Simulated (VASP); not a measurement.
# What PBE and r²SCAN cost for MgTiS3O12

The system is a periodic cell of composition MgTiS3O12. A run at the r²SCAN level (34 atoms, 3×3×3 k mesh) needed 59 min in VASP, with 1 MPI rank on an AMD EPYC (Zen 5).

Cell: 34 atoms, space group R3c, edges of 8.908 Å, angles of 57.7°, 13.93 Å³ per atom. Single points with forces, stress and field gradients, computed with VASP 6.6.1. Settings: plane waves to 520 eV with PAW (Mg, O, S, Ti_sv); a 3×3×3 k mesh; no spin polarisation.

| Method | Gap (eV) | Pressure (GPa) | Largest force (eV/Å) | Wall time | Hardware |
| --- | --- | --- | --- | --- | --- |
| PBE | 2.24 | 0.2 | 0.181 | 37 min | 1 MPI rank, Intel Xeon Platinum 8481C (Sapphire Rapids) |
| r²SCAN | 2.54 | −4.7 | 0.737 | 59 min | 1 MPI rank, AMD EPYC (Zen 5) |

No cost ratio is given, since the runs differ in hardware. The gap is 0.30 eV wider with r²SCAN than with PBE. The time of r²SCAN includes a first step with PBE, which took 13 min.

Each step of the r²SCAN run was launched with `mpirun -np 1 vasp_std > vasp.out`.

Each time is the wall time of a single run on a shared host, where other jobs can slow it. Gaps are read on the k mesh, which can miss the band edges. The results hold for the settings shown, and need not be converged.
